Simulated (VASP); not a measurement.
# Timings for Ba3Sr: PBE, r²SCAN and more

The system is a crystal of composition Ba3Sr. A run at the r²SCAN level (4 atoms, 5×5×5 k mesh) took 13 min in VASP, with 1 MPI rank on an AMD EPYC (Zen 5).

Cell: 4 atoms, space group I4/mmm, edges of 7.896 Å, angles of 132.9°, 132.9° and 68.8°, 64.77 Å³ per atom. Single points with forces and stress, computed with VASP 6.6.1. Settings: no spin polarisation.
- LDA (plane waves to 500 eV with PAW (Ba_sv, Sr_sv); 10×10×10 mesh; also fields on a grid): 13 min with 1 MPI rank on an AMD EPYC (Zen 5); no gap, pressure −1.6 GPa
- PBE (plane waves to 500 eV with PAW (Ba_sv, Sr_sv); 4×4×4 mesh; also fields on a grid): 1.7 min with 1 MPI rank on an Intel Xeon Platinum 8488C (Sapphire Rapids); no gap, pressure −0.3 GPa
- r²SCAN (plane waves to 550 eV with PAW (Ba_sv, Sr_sv); 5×5×5 mesh): 13 min with 1 MPI rank on an AMD EPYC (Zen 5); no gap, pressure 0.0 GPa

No ratio to PBE is drawn for r²SCAN, since the runs differ in hardware and settings. The time of r²SCAN includes a first step with PBE, which took 2.4 min.

Each step of the r²SCAN run was launched with `mpirun -np 1 vasp_std > vasp.out`.

Each time is the wall time of a single run on a shared host, where other jobs can slow it. The results hold for the settings shown, and need not be converged.
